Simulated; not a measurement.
# How long does PBE0 take for InSn20H30?

InSn20H30 has 51 atoms, and is taken here as neutral and with spin multiplicity 2. A run at the PBE0-D4/def2-SVP level (696 basis functions) finished in 33 s, on one NVIDIA H100 GPU and 4 threads of an AMD EPYC 7R13 (Zen 3), building on an earlier run.

Neighbour distances: Sn–Sn 2.81 to 2.87 Å, In–Sn 2.79 to 2.91 Å, Sn–H 1.73 to 1.75 Å. Single points, computed with an electronic-structure code. Settings: def2-SVP (696 functions); unrestricted; no search from other starts; density fitting; core potential; started from an earlier run. Each one ran with one NVIDIA H100 GPU and 4 threads of an AMD EPYC 7R13 (Zen 3).
- PBE-D4 (also forces): 19 s; energy −4494.46336 hartree, dipole 0.86 D
- revPBE-D4: 13 s; energy −4495.58575 hartree
- r²SCAN-D4: 16 s; energy −4496.18440 hartree
- PBE0-D4: 33 s; energy −4494.70803 hartree

No ratio to PBE-D4 is drawn for r²SCAN-D4 or PBE0-D4, since the runs differ in settings.

The PBE0-D4 run was launched with `dft run in.yaml --threads 4 --pin off --events-out ev --progress --plain --max-ram 66560MiB --backend cuda --devices 0, --max-vram 37GiB`.

Times are wall-clock times, each measured once on a host shared with other jobs, which makes it rough. Other jobs may have used the GPU too. The program was a development build of December 2026, and later builds may differ in speed. The results hold for the settings shown, and need not be converged.
